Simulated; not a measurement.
# Timings for InSiH4Se: HF and r²SCAN

InSiH4Se has 7 atoms, and is taken here as neutral and with spin multiplicity 2. A run at the r²SCAN-D4/def2-SVP level (96 basis functions) finished in 5.7 s, on 2 threads of an AMD EPYC 7R43 (Zen 3).

Neighbour distances: In–Se 2.76 Å, Si–Se 2.25 Å, Si–H 1.47 Å. No bond of normal length joins InSiH2Se, H and H, which come within 0.83 Å. Single points, run with an electronic-structure code. Settings: unrestricted. Hardware for each run: 2 threads of an AMD EPYC 7R43 (Zen 3).

| Method | Basis | Energy (hartree) | Wall time | Notes |
| --- | --- | --- | --- | --- |
| r²SCAN-D4 | def2-SVP (96 functions) | −2883.23497 | 5.7 s | no search from other starts; core potential |
| HF | STO-3G (58 functions) | −8344.29282 | 6.9 s |  |

No cost ratio is given, since the runs differ in settings.

The r²SCAN-D4/def2-SVP run was launched with `dft run input.yaml --threads 2 --pin off --max-ram 4350MiB --events-out events.jsonl --progress --plain --runs-dir runs`.

Each time is the wall time of a single run on a shared host, where other jobs can slow it. The program was a development build of December 2026, and later builds may differ in speed. Unless noted, its times include a search for a lower state from other starts. The results hold for the settings shown, and need not be converged.
